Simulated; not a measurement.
# Cs7VPb8Br24: results and run times by method

The system is a supercell of composition Cs7VPb8Br24 with a charge of +1 per cell. A run at the HSE06 level (40 atoms, 1×1×1 shifted k mesh) finished in 54 s, on one NVIDIA GB300 GPU and 8 threads of an Arm Neoverse V2. Every run below took under five minutes.

Cell: 40 atoms, edges of 11.763 Å, angles of 90°, 40.69 Å³ per atom. Single point with forces, populations and analysis of states, computed with an electronic-structure code. Settings: plane waves to 420 eV with PAW; a 1×1×1 shifted k mesh; spin-polarised; symmetry off. HSE06 took 54 s on one NVIDIA GB300 GPU and 8 threads of an Arm Neoverse V2. Result: largest force 0.392 eV/Å.

At one k point in this cell, the results of HSE06 may be off.

Starting cell: 40 atoms, edges of 11.763 Å, angles of 90°, 40.69 Å³ per atom. Its atoms' positions may differ from those above. Relaxation of the atoms, computed with an electronic-structure code. Further output: populations. Settings: plane waves to 420 eV with PAW; a 1×1×1 shifted k mesh; spin-polarised; symmetry off. PBEsol took 70 s on one NVIDIA GB300 GPU and 8 threads of an Arm Neoverse V2. Result: gap 0.97 eV, net moment 3.00 μB.

The HSE06 run was launched with `dft run in.yaml --threads 8 --pin off --max-ram 118750MiB --runs-dir r --events-out ev --progress --plain --backend cuda --devices 0,`.

Times are wall-clock times, each measured once on a host shared with other jobs, which makes it rough. Other jobs may have used the GPU too. The times of the program are those of a development build of December 2026. With spin, its times can include a search for a lower state. Gaps lie between the cell's highest filled and lowest empty level on the k mesh. Results belong to these settings; their convergence is not shown here.
